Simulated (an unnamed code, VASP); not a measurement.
# The cost of calculations on Mg12O11

The system is a supercell of composition Mg12O11 with a charge of +1 per cell. A run at the HSE06 level (23 atoms, 1×1×1 shifted k mesh) finished in 6.5 s in the unnamed code, on one NVIDIA H100 GPU and 4 threads of an AMD EPYC 7R13 (Zen 3).

Cell: 23 atoms, edges of 5.960, 5.960 and 8.940 Å, angles of 60°, 9.76 Å³ per atom. Single points with forces, populations and analysis of states, run with the unnamed code. Settings: a 1×1×1 shifted k mesh; spin-polarised; symmetry off.
- r²SCAN (plane waves to 500 eV with PAW): 16 s on 4 threads of an AMD EPYC 7R13 (Zen 3); gap 1.80 eV, largest force 0.035 eV/Å, net moment 1.00 μB
- HSE06 (plane waves to 420 eV with PAW): 6.5 s on one NVIDIA H100 GPU and 4 threads of an AMD EPYC 7R13 (Zen 3); gap 2.47 eV, largest force 0.087 eV/Å, net moment 1.00 μB

No ratio is drawn from the two times, since the runs differ in hardware and settings. At one k point in this cell, the results of HSE06 may be off.

The cell is the same as above. Single points with forces, stress and populations, computed with VASP 6.6.1. Settings: a 1×1×1 shifted k mesh; spin-polarised; symmetry off. Each one ran with 1 MPI rank on an Intel Xeon Platinum 8259CL (Cascade Lake).
- PBEsol (plane waves to 520 eV with PAW (Mg, O)): largest force 0.024 eV/Å, net moment 1.00 μB
- r²SCAN (plane waves to 580 eV with PAW (Mg, O)): largest force 0.077 eV/Å, net moment 1.00 μB

The HSE06 run was launched with `dft run in.yaml --threads 4 --pin off --max-ram 61750MiB --runs-dir r --events-out ev --progress --plain --backend cuda --devices 0, --max-vram 37GiB`.

Each time is the wall time of a single run on a host shared with other jobs, which makes it rough. Other jobs may have used the GPU too. The times of the unnamed code are those of a development build of December 2026. With spin, its times can include a search for a lower state. Gaps lie between the cell's highest filled and lowest empty level on the k mesh. The 1×1×1 mesh is coarse, and a denser one would cost more. The results hold for the settings shown, and need not be converged.
